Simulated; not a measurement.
# C5H5ClN2O at 3 levels of theory: results, times and hardware

C5H5ClN2O (SMILES CC(=O)c1ncc(Cl)[nH]1) has 14 atoms, and is taken here as neutral and with spin multiplicity 1. A run at the CCSD(T)/def2-SVP level (155 basis functions) finished in 70 s, on 4 threads of an Arm Neoverse V1. Every run below took under five minutes.

Neighbour distances include: C–Cl 1.72 Å, C–O 1.22 Å, C–N 1.32 to 1.37 Å, C–C 1.39 to 1.51 Å. Single points, computed with an electronic-structure code. Each run used 4 threads of an Arm Neoverse V1.
- MP2 (def2-TZVPP, 360 functions; 13 frozen orbitals): 22 s; energy −837.27412 hartree, correlation energy −1.61333 hartree
- CCSD(T) (def2-SVP, 155 functions; 13 frozen orbitals): 70 s; energy −836.46361 hartree, correlation energy −1.38992 hartree

No ratio is drawn from the two times, since the runs differ in settings.

Another geometry was used too. Neighbour distances include: C–Cl 1.70 Å, C–O 1.21 Å, C–N 1.32 to 1.37 Å, C–C 1.38 to 1.51 Å. Single point, run with an electronic-structure code. Settings: def2-SVP (155 functions); no search from other starts. r²SCAN-D4 took 2.9 s on 4 threads of an Arm Neoverse V1. Result: energy −837.80510 hartree.

The CCSD(T)/def2-SVP run was launched with `dft run input.yaml --threads 4 --pin off --max-ram 7830MiB --events-out events.jsonl --progress --plain --runs-dir runs`.

Times are wall-clock times, each measured once on a shared host, where other jobs can slow it. The program was a development build of December 2026, and later builds may differ in speed. Unless noted, its times include a search for a lower state from other starts. Results belong to these settings; their convergence is not shown here.
